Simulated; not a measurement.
How long does CCSD(T) take for CH3SiSn?

CH3SiSn (SMILES [CH2]1[SiH]=[Sn]1) has 6 atoms, and is taken here as neutral and with spin multiplicity 2. A run at the CCSD(T)/def2-SVP level (73 basis functions) took 20 s, on 1 thread of an Intel Xeon Platinum 8259CL (Cascade Lake). Every run below took under a minute.

Neighbour distances include: Sn–Si 2.57 Å, Sn–C 2.41 Å, Si–C 1.83 Å, Si–H 1.51 Å. Single points, run with an electronic-structure code. Settings: unrestricted; core potential. Each run used 1 thread of an Intel Xeon Platinum 8259CL (Cascade Lake).

Method   Basis                       Energy (hartree)  Correlation energy (hartree)  Wall time  Notes
MP2      def2-TZVPP (165 functions)  −542.42514        −0.57517                      30 s       10 frozen orbitals
CCSD(T)  def2-SVP (73 functions)     −542.06242        −0.36566                      20 s       10 frozen orbitals

No ratio is drawn from the two times, since the runs differ in settings. ⟨S²⟩ of the unrestricted determinant reaches 0.95, against 0.75 for a pure spin state.

Another geometry was used too. Neighbour distances include: Sn–Si 2.44 Å, Sn–C 2.34 Å, Si–C 1.88 Å, Si–H 1.47 Å. Single point, computed with an electronic-structure code. Settings: def2-SVP (73 functions); unrestricted; no search from other starts; core potential. r²SCAN-D4 took 3.6 s on 1 thread of an Intel Xeon Platinum 8259CL (Cascade Lake). Result: energy −543.52881 hartree.

The CCSD(T)/def2-SVP run was launched with:
    dft run input.yaml --threads 1 --pin off --max-ram 2610MiB --events-out events.jsonl --progress --plain --runs-dir runs

Each time is the wall time of a single run on a shared host, where other jobs can slow it. The program was a development build of December 2026, and later builds may differ in speed. Unless noted, its times include a search for a lower state from other starts. Results belong to these settings; their convergence is not shown here.
